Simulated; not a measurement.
# CHFGaO at 4 levels of theory: results, times and hardware

CHFGaO (SMILES O=[C][GaH][F]) has 5 atoms, and is taken here as neutral and with spin multiplicity 2. A run at the CCSD(T)/def2-SVP level (79 basis functions) took 55 s, on 1 thread of an Intel Xeon at 2.5 GHz (Skylake/Cascade Lake). Every run below took under a minute.

Neighbour distances: Ga–F 1.76 Å, Ga–C 2.02 Å, C–O 1.15 Å, Ga–H 1.56 Å. Single points, run with an electronic-structure code. Settings: unrestricted. Hardware for each run: 1 thread of an Intel Xeon at 2.5 GHz (Skylake/Cascade Lake).

| Method | Basis | Energy (hartree) | Correlation energy (hartree) | Dipole (D) | Wall time | Notes |
| --- | --- | --- | --- | --- | --- | --- |
| PBE0 | def2-TZVPD (180 functions) | −2138.23560 | – | 2.12 | 34 s | also forces |
| MP2 | def2-TZVPP (155 functions) | −2136.92671 | −0.83233 | – | 20 s | 12 frozen orbitals |
| CCSD(T) | def2-SVP (79 functions) | −2136.28775 | −0.71066 | – | 55 s | 12 frozen orbitals |

No ratio to PBE0/def2-TZVPD is drawn for MP2/def2-TZVPP or CCSD(T)/def2-SVP, since the runs differ in settings.

Another geometry was used too. Neighbour distances: Ga–F 1.77 Å, Ga–C 2.28 Å, C–O 1.14 Å, Ga–H 1.65 Å. Single point, computed with an electronic-structure code. Settings: def2-SVP (79 functions); unrestricted; no search from other starts. r²SCAN-D4 took 5.1 s on 1 thread of an Intel Xeon at 2.5 GHz (Skylake/Cascade Lake). Result: energy −2138.07545 hartree.

The CCSD(T)/def2-SVP run was launched with `dft run input.yaml --threads 1 --pin off --max-ram 2610MiB --events-out events.jsonl --progress --plain --runs-dir runs`.

Each time is the wall time of a single run on a shared host, where other jobs can slow it. The program was a development build of December 2026, and later builds may differ in speed. Unless noted, its times include a search for a lower state from other starts. Results belong to these settings; their convergence is not shown here.
